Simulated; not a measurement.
# How long does CCSDT(Q) take for GaAlHCl?

GaAlHCl has 4 atoms, and is taken here as neutral and with spin multiplicity 5, which need not be its ground state. A run at the CCSDT(Q)/cc-pVDZ level (68 basis functions) took 3.0 min, on 1 thread of an Arm Neoverse V1. Every run below took under five minutes.

Neighbour distances: Ga–Cl 2.14 Å, Ga–Al 2.39 Å, Al–H 1.59 Å. Single points, run with an electronic-structure code. Settings: cc-pVDZ (68 functions); unrestricted. Each run used 1 thread of an Arm Neoverse V1.

| Method | Energy (hartree) | Correlation energy (hartree) | Dipole (D) | Wall time | Notes |
| --- | --- | --- | --- | --- | --- |
| PBE | −2627.25976 | – | – | 21 s |  |
| B97M-V | −2627.32046 | – | – | 70 s |  |
| r²SCAN | −2627.81168 | – | 1.88 | 55 s | also forces |
| HF | −2625.07820 | – | – | 11 s |  |
| B3LYP | −2627.95057 | – | – | 11 s |  |
| PBE0 | −2627.35795 | – | 1.78 | 8.0 s | also forces |
| r²SCAN0 | −2627.77785 | – | – | 16 s |  |
| B2PLYP | −2627.18013 | – | – | 8.0 s | 24 frozen orbitals |
| MP2 | −2625.28461 | −0.20641 | – | 22 s | 24 frozen orbitals; also forces |
| RPA@PBE | −2625.44515 | −0.41830 | – | 30 s | 24 frozen orbitals |
| CCSD(T) | −2625.32702 | −0.24882 | – | 69 s | 24 frozen orbitals; also forces |
| CCSDT(Q) | −2625.32943 | −0.25122 | – | 3.0 min | 24 frozen orbitals |

No ratio to PBE is drawn for the higher levels, because of different settings or searches for a lower state. CCSDT(Q) lies 2.41 millihartree below CCSD(T).

The CCSDT(Q) run was launched with `dft run in.yaml --threads 1 --pin off --events-out ev --progress --plain --max-ram 2393MiB`.

Times are wall-clock times, each measured once on a shared host, where other jobs can slow it. The times of the program are those of a development build of December 2026. Unless noted, its times include a search for a lower state from other starts. The results hold for the settings shown, and need not be converged.
